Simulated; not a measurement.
# What PBE and CCSD(T) cost for C6HO4Rh

C6HO4Rh has 12 atoms, and is taken here as neutral and with spin multiplicity 1. A run at the CCSD(T)/def2-SVP level (176 basis functions) took 6.0 min, on 4 threads of an Arm Neoverse N1, building on an earlier run. Every run below took under ten minutes.

Neighbour distances: Rh–C 1.93 to 2.02 Å, C–O 1.14 Å, C–C 1.22 Å, C–H 1.07 Å. Single points, computed with an electronic-structure code. Settings: no search from other starts; core potential; started from an earlier run. Each run used 4 threads of an Arm Neoverse N1.

| Method | Basis | Energy (hartree) | Correlation energy (hartree) | HOMO–LUMO gap (eV) | Dipole (D) | Wall time | Notes |
| --- | --- | --- | --- | --- | --- | --- | --- |
| LDA | def2-TZVP (356 functions) | −636.57348 | – | 3.52 | – | 5.5 s |  |
| PBE-D4 | def2-TZVP (356 functions) | −640.41333 | – | 3.56 | 1.69 | 12 s | also forces |
| r²SCAN-D4 | def2-TZVP (356 functions) | −640.72301 | – | 3.92 | – | 18 s |  |
| HF | def2-TZVP (356 functions) | −637.14976 | – | 11.51 | – | 14 s |  |
| PBE0-D4 | def2-TZVP (356 functions) | −640.32662 | – | 5.79 | – | 19 s |  |
| MP2 | def2-TZVP (356 functions) | −639.56930 | −2.41953 | – | – | 25 s | 10 frozen orbitals |
| RPA@PBE | def2-TZVP (356 functions) | −640.45706 | −3.47157 | – | – | 38 s | 10 frozen orbitals |
| CCSD(T) | def2-SVP (176 functions) | −638.47440 | −1.99354 | – | – | 6.0 min | 10 frozen orbitals |

No ratio to PBE-D4/def2-TZVP is drawn for the higher levels, since the runs differ in settings.

The CCSD(T)/def2-SVP run was launched with `dft run in.yaml --threads 4 --pin off --events-out ev --progress --plain --max-ram 8704MiB`.

Times are wall-clock times, each measured once on a host shared with other jobs, which makes it rough. The program was a development build of December 2026, and later builds may differ in speed. Results belong to these settings; their convergence is not shown here.
